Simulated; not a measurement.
# C2H5GaGe: results and run times by method

C2H5GaGe has 9 atoms, and is taken here as neutral and with spin multiplicity 1. A run at the r²SCAN-D4/def2-SVP level (117 basis functions) took 2.4 s, on 2 threads of an Intel Xeon Platinum 8375C (Ice Lake). Every run below took under ten seconds.

Neighbour distances include: Ga–Ge 2.70 Å, Ge–C 1.79 Å, Ga–C 2.06 Å, C–C 1.49 Å. Single points, computed with an electronic-structure code. Each run used 2 threads of an Intel Xeon Platinum 8375C (Ice Lake).
- r²SCAN-D4 (def2-SVP, 117 functions; no search from other starts): 2.4 s; energy −4080.38433 hartree, HOMO–LUMO gap 3.24 eV
- HF (STO-3G, 51 functions): 0.99 s; energy −4030.25330 hartree

No cost ratio is given, since the runs differ in settings.

The r²SCAN-D4/def2-SVP run was launched with `dft run input.yaml --threads 2 --pin off --max-ram 4350MiB --events-out events.jsonl --progress --plain --runs-dir runs`.

Each time is the wall time of a single run on a host shared with other jobs, which makes it rough. The times of the program are those of a development build of December 2026. Unless noted, its times include a search for a lower state from other starts. The results hold for the settings shown, and need not be converged.
